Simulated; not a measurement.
# The cost of calculations on ZnH2OBrCl

ZnH2OBrCl has 6 atoms, and is taken here as neutral and with spin multiplicity 1. A geometry optimisation at the PBE0-D4/def2-SVP level (105 basis functions) finished in 26 s, on 2 threads of an AMD EPYC 9R45 (Zen 5).

Neighbour distances at the start: Zn–Br 2.38 Å, Zn–Cl 2.10 Å, O–H 0.96 to 0.98 Å. No bond of normal length joins ZnBrCl and H2O, which come within 2.75 Å. Geometry optimisation, run with an electronic-structure code. Settings: def2-SVP (105 functions). PBE0-D4 took 26 s on 2 threads of an AMD EPYC 9R45 (Zen 5). Result: energy −4888.76896 hartree, dipole 5.08 D.

Neighbour distances at the start: Zn–Br 2.39 Å, Zn–Cl 2.13 Å, O–H 0.98 Å. No bond of normal length joins ZnBrCl and H2O, which come within 2.81 Å. Geometry optimisation, computed with an electronic-structure code. Settings: def2-SVP (105 functions). BLYP took 61 s on 2 threads of an Arm Neoverse V2. Result: energy −4889.60549 hartree, dipole 4.46 D.

The PBE0-D4 run was launched with `dft run input.yaml --threads 2 --pin off --max-ram 3072MiB --backend cpu --events-out ev --progress --plain --runs-dir out`.

Each time is the wall time of a single run on a shared host, where other jobs can slow it. The times of the program are those of a development build of December 2026. Unless noted, its times include a search for a lower state from other starts. The results hold for the settings shown, and need not be converged.
